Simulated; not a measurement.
NbNH2OCl2: results and run times by method

NbNH2OCl2 (SMILES [NH]=[Nb]([OH])([Cl])[Cl]) has 7 atoms, and is taken here as neutral and with spin multiplicity 1. A run at the CCSD(T)/def2-TZVPP level (230 basis functions) finished in 3.8 min, on 4 threads of an Arm Neoverse V2. Every run below took under five minutes.

Neighbour distances include: Nb–Cl 2.30 Å, Nb–O 1.88 Å, Nb–N 1.73 Å, O–H 0.96 Å. Single points, computed with an electronic-structure code. Settings: core potential. Hardware for each run: 4 threads of an Arm Neoverse V2.

Method      Basis                       Energy (hartree)  Correlation energy (hartree)  HOMO–LUMO gap (eV)  Dipole (D)  Wall time  Notes
BLYP-D4     def2-TZVPP (230 functions)  −1108.85633       –                             4.16                –           2.7 s
revPBE-D4   def2-TZVPP (230 functions)  −1108.74920       –                             4.24                –           2.5 s
B97M-V      def2-TZVPP (230 functions)  −1108.62428       –                             4.67                –           11 s
r²SCAN-D4   def2-TZVPP (230 functions)  −1108.79892       –                             4.60                3.10        6.5 s      also forces
HSE06-D4    def2-TZVPP (230 functions)  −1108.40578       –                             5.54                –           3.8 s
PBE0-D4     def2-TZVPP (230 functions)  −1108.42797       –                             6.32                –           3.6 s
r²SCAN0-D4  def2-TZVPP (230 functions)  −1108.71051       –                             6.59                –           7.0 s
PBE-QIDH    def2-TZVPP (230 functions)  −1108.18111       –                             –                   –           7.0 s      12 frozen orbitals
MP2         def2-QZVPP (395 functions)  −1107.60500       −1.42863                      –                   –           16 s       12 frozen orbitals
RPA@PBE     def2-TZVPP (230 functions)  −1108.01449       −1.95627                      –                   –           6.0 s      12 frozen orbitals
CCSD(T)     def2-TZVPP (230 functions)  −1107.51160       −1.37142                      –                   –           3.8 min    12 frozen orbitals

On like hardware and at like settings, PBE-QIDH/def2-TZVPP took about 2.6 times as long as BLYP-D4/def2-TZVPP, RPA@PBE/def2-TZVPP about 2.3 times and CCSD(T)/def2-TZVPP about 85 times. No ratio to BLYP-D4/def2-TZVPP is drawn for r²SCAN-D4/def2-TZVPP or MP2/def2-QZVPP, since the runs differ in settings.

The CCSD(T)/def2-TZVPP run was launched with:
    dft run in.yaml --threads 4 --pin off --events-out ev --progress --plain --max-ram 10444MiB

Times are wall-clock times, each measured once on a host shared with other jobs, which makes it rough. The program was a development build of December 2026, and later builds may differ in speed. Unless noted, its times include a search for a lower state from other starts. Results belong to these settings; their convergence is not shown here.
